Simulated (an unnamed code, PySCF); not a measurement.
C2H11B2N2P: results and run times by method

C2H11B2N2P (SMILES CBNB(P)NC) has 18 atoms, and is taken here as neutral and with spin multiplicity 1. A run at the CCSD(T)/def2-SVP level (157 basis functions) took 59 s in the unnamed code, on 2 threads of an Intel Xeon at 2.7 GHz.

Neighbour distances include: B–P 1.95 Å, C–N 1.45 Å, B–N 1.41 to 1.45 Å, B–C 1.57 Å. Single points, run with the unnamed code. Hardware for each run: 2 threads of an Intel Xeon at 2.7 GHz.

Method   Basis                       Energy (hartree)  Correlation energy (hartree)  Wall time  Notes
MP2      def2-TZVPP (382 functions)  −582.50289        −1.12934                      20 s       11 frozen orbitals
CCSD(T)  def2-SVP (157 functions)    −582.02134        −1.02963                      59 s       11 frozen orbitals

No ratio is drawn from the two times, since the runs differ in settings.

Another geometry was used too. Neighbour distances include: B–P 1.93 Å, C–N 1.45 Å, B–N 1.40 to 1.43 Å, B–C 1.58 Å. NMR calculation, run with PySCF 2.14.0 (with in-house routines). Settings: pcSseg-1 (181 functions); density fitting; revPBE. Result: mean C shielding 162.3 ppm, mean H shielding 29.24 ppm, HOMO–LUMO gap 4.74 eV.

Neighbour distances include: B–P 1.93 Å, C–N 1.45 Å, B–N 1.40 to 1.43 Å, B–C 1.58 Å. Single point, run with the unnamed code. Settings: def2-SVP (157 functions); no search from other starts. r²SCAN-D4 took 2.8 s on 2 threads of an Intel Xeon at 2.7 GHz. Result: energy −583.05101 hartree.

The CCSD(T)/def2-SVP run was launched with:
    dft run input.yaml --threads 2 --pin off --max-ram 5220MiB --events-out events.jsonl --progress --plain --runs-dir runs

Each time is the wall time of a single run on a host shared with other jobs, which makes it rough. The times of the unnamed code are those of a development build of December 2026. Unless noted, its times include a search for a lower state from other starts. Results belong to these settings; their convergence is not shown here.
